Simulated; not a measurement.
# C7H3NS at 2 levels of theory: results, times and hardware

C7H3NS (SMILES C#Cc1cc(C#N)cs1) has 12 atoms, and is taken here as neutral and with spin multiplicity 3, which need not be its ground state. A run at the PBE0/def2-SVPD level (211 basis functions) needed 1.9 min, on 2 threads of an AMD EPYC (Zen 3). Every run below took under five minutes.

Neighbour distances: C–S 1.72 to 1.76 Å, C–N 1.17 Å, C–C 1.23 to 1.43 Å, C–H 1.08 to 1.10 Å. Single point, run with an electronic-structure code. Settings: def2-SVPD (211 functions); unrestricted. PBE0 took 1.9 min on 2 threads of an AMD EPYC (Zen 3). Result: energy −720.41891 hartree.

Another geometry was used too. Neighbour distances: C–S 1.71 to 1.75 Å, C–N 1.15 Å, C–C 1.20 to 1.42 Å, C–H 1.05 to 1.08 Å. Single point, run with an electronic-structure code. Settings: def2-SVP (145 functions); unrestricted; no search from other starts. r²SCAN-D4 took 20 s on 2 threads of an AMD EPYC (Zen 3). Result: energy −720.70814 hartree.

The PBE0/def2-SVPD run was launched with `dft run input.yaml --threads 2 --pin off --max-ram 5220MiB --events-out events.jsonl --progress --plain --runs-dir runs`.

Each time is the wall time of a single run on a host shared with other jobs, which makes it rough. The times of the program are those of a development build of December 2026. Unless noted, its times include a search for a lower state from other starts. The results hold for the settings shown, and need not be converged.
